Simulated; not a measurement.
Timings for B2As3: PBE and r²SCAN

The system is a crystal of composition B2As3. A relaxation of cell and atoms at the r²SCAN level (5 atoms, 6×6×4 k mesh) took 2.0 min, on 1 thread of an Arm Neoverse V2. Every run below took under five minutes.

Starting cell: 5 atoms, space group P-3m1, edges of 3.796, 3.796 and 5.905 Å, angles of 90°, 90° and 120°, 14.74 Å³ per atom. Relaxations of cell and atoms, run with an electronic-structure code. Settings: a 6×6×4 k mesh; no spin polarisation.

Method  Basis        Relaxed volume (Å³/atom)  Gap (eV)  Wall time  Hardware
PBE     PAW, 420 eV  15.14                     none      31 s       1 thread, Intel Xeon 6975P-C (Granite Rapids)
r²SCAN  PAW, 500 eV  15.09                     none      2.0 min    1 thread, Arm Neoverse V2

No ratio is drawn from the two times, since the runs differ in hardware and settings.

The r²SCAN run was launched with:
    dft run input.yaml --threads 1 --pin off --max-ram 2560MiB --backend cpu --events-out ev --progress --plain --runs-dir out

Each time is the wall time of a single run on a host shared with other jobs, which makes it rough. The program was a development build of December 2026, and later builds may differ in speed. The results hold for the settings shown, and need not be converged.
